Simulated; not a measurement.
# AlB2H4Cl: results and run times by method

AlB2H4Cl has 8 atoms, and is taken here as neutral and with spin multiplicity 1. A run at the CCSD(T)/def2-TZVPP level (202 basis functions) needed 26 s, on 2 threads of an Intel Xeon 6975P-C (Granite Rapids). Every run below took under a minute.

Neighbour distances include: Al–Cl 2.10 Å, Al–B 2.21 to 2.30 Å, B–B 1.46 Å, Al–H 1.58 Å. Single points, computed with an electronic-structure code. Settings: def2-TZVPP (202 functions). Each one ran with 2 threads of an Intel Xeon 6975P-C (Granite Rapids).
- PBE-D4: 2.1 s; energy −754.37092 hartree
- r²SCAN-D4: 3.4 s; energy −754.69160 hartree
- B3LYP-D4: 2.8 s; energy −754.84052 hartree
- PBE0-D4: 3.2 s; energy −754.44597 hartree, HOMO–LUMO gap 5.43 eV
- ωB97M-V: 7.0 s; energy −754.70767 hartree
- CCSD(T) (12 frozen orbitals): 26 s; energy −753.71163 hartree, correlation energy −0.56126 hartree

On like hardware and at like settings, r²SCAN-D4 took about 1.6 times as long as PBE-D4, ωB97M-V about 3.3 times and CCSD(T) about 12 times. No ratio to PBE-D4 is drawn for PBE0-D4, because of possibly different loads on the hosts.

The CCSD(T) run was launched with `dft run in.yaml --threads 2 --pin off --events-out ev --progress --plain --max-ram 4352MiB`.

Each time is the wall time of a single run on a host shared with other jobs, which makes it rough. The times of the program are those of a development build of December 2026. Unless noted, its times include a search for a lower state from other starts. Results belong to these settings; their convergence is not shown here.
